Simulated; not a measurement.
# How long does r²SCAN take for LuAlB4?

The system is a periodic cell of composition LuAlB4. A run at the r²SCAN level (24 atoms, 6×3×9 k mesh) took 3.8 min, on 1 thread of an Intel Xeon Platinum 8259CL (Cascade Lake). Every run below took under five minutes.

Cell: 24 atoms, space group Pbam, edges of 5.884, 11.406 and 3.493 Å, angles of 90°, 9.77 Å³ per atom. Single points with forces, stress, populations and field gradients, computed with an electronic-structure code. Settings: no spin polarisation. Each run used 1 thread of an Intel Xeon Platinum 8259CL (Cascade Lake).
- PBE (plane waves to 420 eV with PAW; 5×3×9 mesh): 1.9 min; no gap, pressure 1.3 GPa, largest force 0.079 eV/Å
- r²SCAN (plane waves to 500 eV with PAW; 6×3×9 mesh): 3.8 min; no gap, pressure −0.1 GPa, largest force 0.063 eV/Å

No ratio is drawn from the two times, since the runs differ in settings.

Starting cell: 24 atoms, space group Pbam, edges of 5.905, 11.444 and 3.510 Å, angles of 90°, 9.88 Å³ per atom. Relaxation of cell and atoms, run with an electronic-structure code. Settings: plane waves to 500 eV with PAW (an earlier set); a 4×2×7 k mesh; no spin polarisation. r²SCAN took 2.1 min on 6 threads of an Intel Xeon Platinum 8259CL (Cascade Lake). Result: relaxed volume 9.76 Å³/atom, no gap.

The r²SCAN (single point) run was launched with `dft run input.yaml --threads 1 --pin off --max-ram 2560MiB --backend cpu --events-out ev --progress --plain --runs-dir out`.

Times are wall-clock times, each measured once on a host shared with other jobs, which makes it rough. The program was a development build of December 2026, and later builds may differ in speed. The results hold for the settings shown, and need not be converged.
